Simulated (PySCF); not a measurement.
# What PBE and CCSD(T) cost for C2H7FNO

C2H7FNO (SMILES [NH3+]COCF) has 12 atoms, and is taken here with a charge of +1 and with spin multiplicity 1. A run at the CCSD(T)/6-31G** level (105 basis functions) took 82 s in PySCF, on 1 thread of an Intel Xeon at 2.7 GHz.

Neighbour distances include: C–F 1.38 Å, C–O 1.37 to 1.39 Å, C–N 1.52 Å, N–H 1.03 to 1.04 Å. Single points, run with PySCF 2.14.0. Hardware for each run: 1 thread of an Intel Xeon at 2.7 GHz.

| Method | Basis | Energy (hartree) | Correlation energy (hartree) | HOMO–LUMO gap (eV) | Wall time | Notes |
| --- | --- | --- | --- | --- | --- | --- |
| PBE | def2-SVPD (162 functions) | −309.42587 | – | 6.84 | 95 s | also forces |
| TPSS | def2-SVPD (162 functions) | −309.81046 | – | 7.23 | 2.4 min | also forces |
| HF | def2-SVP (105 functions) | −308.08609 | – | 17.04 | 11 s | also forces |
| B3LYP | 6-31G* (89 functions) | −309.97408 | – | 9.17 | 45 s | Cartesian functions; also forces |
| PBE0 | def2-SVP (105 functions) | −309.41695 | – | 9.61 | 48 s | also forces |
| MP2 | 3-21G (59 functions) | −307.15745 | −0.52021 | – | 5.7 s | 5 frozen orbitals; also forces |
| CCSD(T) | 6-31G** (105 functions) | −309.18961 | −0.85988 | – | 82 s | 5 frozen orbitals |

On like hardware and at like settings, TPSS/def2-SVPD took about 1.5 times as long as PBE/def2-SVPD. No ratio to PBE/def2-SVPD is drawn for the other higher levels, since the runs differ in settings.

The CCSD(T)/6-31G** run was launched with `OMP_NUM_THREADS=1 python run.py`.

Each time is the wall time of a single run on a host shared with other jobs, which makes it rough. Results belong to these settings; their convergence is not shown here.
